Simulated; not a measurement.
The cost of calculations on C2H7NSSi

C2H7NSSi (SMILES C[SiH]1NCS1) has 12 atoms, and is taken here as neutral and with spin multiplicity 1. A run at the CCSD(T)/def2-TZVPP level (275 basis functions) finished in 3.1 min, on 4 threads of an Arm Neoverse V1. Every run below took under five minutes.

Neighbour distances include: Si–S 2.14 Å, C–S 1.85 Å, Si–N 1.72 Å, Si–C 1.86 Å. Single points, computed with an electronic-structure code. Each run used 4 threads of an Arm Neoverse V1.

Method     Basis                       Energy (hartree)  Correlation energy (hartree)  HOMO–LUMO gap (eV)  Dipole (D)  Wall time  Notes
PBE-D4     def2-TZVPP (275 functions)  −822.49090        –                             4.70                2.03        3.0 s      also forces
r²SCAN-D4  def2-TZVPP (275 functions)  −822.84927        –                             5.31                2.13        6.0 s      also forces
B3LYP-D4   def2-TZVPP (275 functions)  −823.03765        –                             6.37                2.04        6.0 s      also forces
PBE0-D4    def2-TZVPP (275 functions)  −822.56922        –                             6.81                –           3.7 s
ωB97X-V    def2-TZVPP (275 functions)  −822.83647        –                             11.19               –           9.5 s
B2PLYP     def2-TZVPP (275 functions)  −822.61175        –                             –                   –           6.5 s      13 frozen orbitals
MP2        def2-QZVPP (521 functions)  −821.77696        −0.90810                      –                   –           28 s       13 frozen orbitals
CCSD(T)    def2-TZVPP (275 functions)  −821.77802        −0.93589                      –                   –           3.1 min    13 frozen orbitals

With matching settings and hardware, r²SCAN-D4/def2-TZVPP took about 2.0 times as long as PBE-D4/def2-TZVPP, and B3LYP-D4/def2-TZVPP about 2.0 times. No ratio to PBE-D4/def2-TZVPP is drawn for the other higher levels, since the runs differ in settings.

The CCSD(T)/def2-TZVPP run was launched with:
    dft run in.yaml --threads 4 --pin off --events-out ev --progress --plain --max-ram 10444MiB

Times are wall-clock times, each measured once on a host shared with other jobs, which makes it rough. The program was a development build of December 2026, and later builds may differ in speed. Unless noted, its times include a search for a lower state from other starts. Results belong to these settings; their convergence is not shown here.
